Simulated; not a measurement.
# The cost of calculations on ZnGa47O72

The system is a supercell of composition ZnGa47O72 with a charge of −1 per cell. A run at the HSE06 level (120 atoms, 1×1×1 shifted k mesh) finished in 56 s, on one NVIDIA GB200 GPU and 8 threads of an Arm Neoverse V2. Every run below took under five minutes.

Cell: 120 atoms, edges of 12.277, 9.142 and 11.621 Å, angles of 90°, 103.7° and 90°, 10.56 Å³ per atom. Single points with forces, populations and analysis of states, computed with an electronic-structure code. Settings: a 1×1×1 shifted k mesh; no spin polarisation; symmetry off. Each one ran with one NVIDIA GB200 GPU and 8 threads of an Arm Neoverse V2.
- r²SCAN (plane waves to 500 eV with PAW): 5.5 s; gap 3.50 eV, largest force 0.187 eV/Å
- HSE06 (plane waves to 420 eV with PAW): 56 s; gap 4.77 eV, largest force 0.323 eV/Å

No cost ratio is given, since the runs differ in settings.

Starting cell: 120 atoms, edges of 12.277, 9.142 and 11.621 Å, angles of 90°, 103.7° and 90°, 10.56 Å³ per atom. Its atoms' positions may differ from those above. Relaxation of the atoms, computed with an electronic-structure code. Further output: populations and analysis of states. Settings: plane waves to 420 eV with PAW; a 1×1×1 shifted k mesh; no spin polarisation; symmetry off. HSE06 took 87 s on one NVIDIA GB200 GPU and 8 threads of an Arm Neoverse V2. Result: gap 4.78 eV.

The HSE06 (single point) run was launched with `dft run in.yaml --threads 8 --pin off --max-ram 118750MiB --runs-dir r --events-out ev --progress --plain --backend cuda --devices 0, --max-vram 170GiB`.

Times are wall-clock times, each measured once on a host shared with other jobs, which makes it rough. Other jobs may have used the GPU too. The program was a development build of December 2026, and later builds may differ in speed. Gaps lie between the cell's highest filled and lowest empty level on the k mesh. The results hold for the settings shown, and need not be converged.
